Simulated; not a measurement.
Timings for Hf17O31: r²SCAN and HSE06

The system is a supercell of composition Hf17O31 with a charge of +2 per cell. A run at the HSE06 level (48 atoms, 1×1×1 shifted k mesh) finished in 53 s, on one NVIDIA H100 GPU and 4 threads of an AMD EPYC 7R13 (Zen 3). Every run below took under a minute.

Cell: 48 atoms, edges of 10.192, 10.353 and 5.271 Å, angles of 90°, 99.6° and 90°, 11.42 Å³ per atom. Single points with forces, populations and analysis of states, run with an electronic-structure code. Settings: a 1×1×1 shifted k mesh; no spin polarisation; symmetry off. Hardware for each run: one NVIDIA H100 GPU and 4 threads of an AMD EPYC 7R13 (Zen 3).

Method  Basis        Gap (eV)  Largest force (eV/Å)  Wall time
r²SCAN  PAW, 500 eV  1.08      0.386                 20 s
HSE06   PAW, 420 eV  1.70      0.314                 53 s

No ratio is drawn from the two times, since the runs differ in settings. At one k point in this cell, the results of HSE06 may be off.

The HSE06 run was launched with:
    dft run in.yaml --threads 4 --pin off --max-ram 61750MiB --runs-dir r --events-out ev --progress --plain --backend cuda --devices 0, --max-vram 37GiB

Times are wall-clock times, each measured once on a shared host, where other jobs can slow it. Other jobs may have used the GPU too. The program was a development build of December 2026, and later builds may differ in speed. Gaps lie between the cell's highest filled and lowest empty level on the k mesh. The 1×1×1 mesh is coarse, and a denser one would cost more. The results hold for the settings shown, and need not be converged.
